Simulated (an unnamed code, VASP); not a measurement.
# Timings for ZnO: PBE, HSE06 and more

The system is a crystal of composition ZnO. A run at the HSE06 level (2 atoms, 6×6×6 k mesh) needed 26 s in the unnamed code, on 2 threads of an Arm Neoverse V1.

Cell: 2 atoms, space group F-43m, edges of 3.219 Å, angles of 60°, 11.80 Å³ per atom. Single points with forces and stress, computed with the unnamed code. Settings: no spin polarisation.

| Method | Basis | k mesh | Gap (eV) | Pressure (GPa) | Wall time | Hardware | Notes |
| --- | --- | --- | --- | --- | --- | --- | --- |
| PBE | PAW, 420 eV | 6×6×6 | 0.70 | 6.0 | 0.47 s | 4 threads, Arm Neoverse V1 | also fields on a grid |
| r²SCAN | PAW, 500 eV | 10×10×10 | 1.13 | 0.0 | 2.5 s | 2 threads, Arm Neoverse V1 | also bands on a path |
| HF | PAW, 420 eV | 6×6×6 | 11.19 | 4.9 | 30 s | 2 threads, Arm Neoverse V1 | also bands on a path |
| HSE06 | PAW, 420 eV | 6×6×6 | 2.41 | 1.7 | 26 s | 2 threads, Arm Neoverse V1 | also bands on a path |
| HSE06 | PAW, 420 eV | 6×6×6 | 2.41 | 1.7 | 37 s | 1 × NVIDIA H100 + 2 threads, AMD EPYC 7R13 (Zen 3) | also bands on a path |
| PBE0 | PAW, 420 eV | 6×6×6 | 3.10 | 1.5 | 26 s | 2 threads, Arm Neoverse V1 | also bands on a path and fields on a grid |

On like hardware and at like settings, HSE06 (CPU) took about 0.87 times as long as HF. A ratio under one can come from fewer iterations or a quieter host. No ratio to HF is drawn for HSE06 (GPU) or PBE0, since the runs differ in hardware or settings. From PBE to HSE06 (CPU) the gap goes from 0.70 to 2.41 eV.

Starting cell: 4 atoms, space group P6_3mc, edges of 3.273, 3.273 and 5.345 Å, angles of 90°, 90° and 120°, 12.40 Å³ per atom. Relaxations of cell and atoms, run with VASP 6.6.1. Settings: plane waves to 600 eV with PAW (O, Zn); no spin polarisation.

| Method | k mesh | Relaxed volume (Å³/atom) | Gap (eV) |
| --- | --- | --- | --- |
| PBE | 9×9×6 | 12.39 | 0.72 |
| r²SCAN | 12×12×6 | 11.87 | 1.23 |

Starting cell: 2 atoms, space group F-43m, edges of 3.219 Å, angles of 60°, 11.80 Å³ per atom. Relaxation of cell and atoms, run with the unnamed code. Settings: plane waves to 420 eV with PAW; a 6×6×6 k mesh; no spin polarisation. HSE06 took 62 s on 2 threads of an Arm Neoverse V1. Result: relaxed volume 11.93 Å³/atom, gap 2.38 eV.

The HSE06 (single point, CPU) run was launched with `dft run input.yaml --threads 2 --pin off --max-ram 2211MiB --backend cpu --events-out ev --progress --plain --runs-dir out`.

Each time is the wall time of a single run on a host shared with other jobs, which makes it rough. Other jobs may have used the GPU too. The unnamed code was a development build of December 2026, and later builds may differ in speed. Gaps are read on the k mesh, which can miss the band edges. Results belong to these settings; their convergence is not shown here.
